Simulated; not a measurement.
# BaSr15S16 at 2 levels of theory: results, times and hardware

The system is a periodic cell of composition BaSr15S16. A run at the HSE06 level (64 atoms, 1×1×1 k mesh) needed 19 s, on one NVIDIA GB200 GPU and 8 threads of an Arm Neoverse V2. Every run below took under a minute.

Cell: 64 atoms, space group Cmmm, edges of 11.987 Å, angles of 90°, 26.92 Å³ per atom. Single point with forces, populations and analysis of states, run with an electronic-structure code. Settings: plane waves to 420 eV with PAW; a 1×1×1 k mesh; no spin polarisation. HSE06 took 19 s on one NVIDIA GB200 GPU and 8 threads of an Arm Neoverse V2. Result: gap 3.34 eV, largest force 0.031 eV/Å.

Starting cell: 64 atoms, edges of 11.983 Å, angles of 90°, 26.88 Å³ per atom. Relaxation of the atoms and part of the cell, run with an electronic-structure code. Further output: populations. Settings: plane waves to 420 eV with PAW; a 1×1×1 shifted k mesh; no spin polarisation; symmetry off. PBEsol took 4.1 s on one NVIDIA GB200 GPU and 8 threads of an Arm Neoverse V2. Result: relaxed volume 26.92 Å³/atom, gap 2.92 eV.

The HSE06 run was launched with `dft run in.yaml --threads 8 --pin off --max-ram 118750MiB --runs-dir r --events-out ev --progress --plain --backend cuda --devices 0, --max-vram 170GiB`.

Times are wall-clock times, each measured once on a shared host, where other jobs can slow it. Other jobs may have used the GPU too. The times of the program are those of a development build of December 2026. Gaps are read on the k mesh, which can miss the band edges. The results hold for the settings shown, and need not be converged.
